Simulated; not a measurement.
# CH2FLiOTe: results and run times by method

CH2FLiOTe has 7 atoms, and is taken here as neutral and with spin multiplicity 1. A run at the CCSD(T)/def2-SVP level (87 basis functions) needed 25 s, on 1 thread of an Intel Xeon at 2.5 GHz (Skylake/Cascade Lake). Every run below took under a minute.

Neighbour distances include: C–Te 2.08 Å, C–O 1.24 Å, Li–F 1.75 Å, Li–O 1.80 Å. Single points, computed with an electronic-structure code. Settings: core potential. Hardware for each run: 1 thread of an Intel Xeon at 2.5 GHz (Skylake/Cascade Lake).

| Method | Basis | Energy (hartree) | Correlation energy (hartree) | HOMO–LUMO gap (eV) | Dipole (D) | Wall time | Notes |
| --- | --- | --- | --- | --- | --- | --- | --- |
| PBE0 | def2-TZVPD (211 functions) | −489.86869 | – | 4.71 | 4.43 | 27 s | also forces |
| MP2 | def2-TZVPP (190 functions) | −489.11724 | −1.17094 | – | – | 15 s | 7 frozen orbitals |
| CCSD(T) | def2-SVP (87 functions) | −488.35260 | −0.68425 | – | – | 25 s | 7 frozen orbitals |

No ratio to PBE0/def2-TZVPD is drawn for MP2/def2-TZVPP or CCSD(T)/def2-SVP, since the runs differ in settings.

The CCSD(T)/def2-SVP run was launched with `dft run input.yaml --threads 1 --pin off --max-ram 2610MiB --events-out events.jsonl --progress --plain --runs-dir runs`.

Each time is the wall time of a single run on a shared host, where other jobs can slow it. The program was a development build of December 2026, and later builds may differ in speed. Unless noted, its times include a search for a lower state from other starts. Results belong to these settings; their convergence is not shown here.
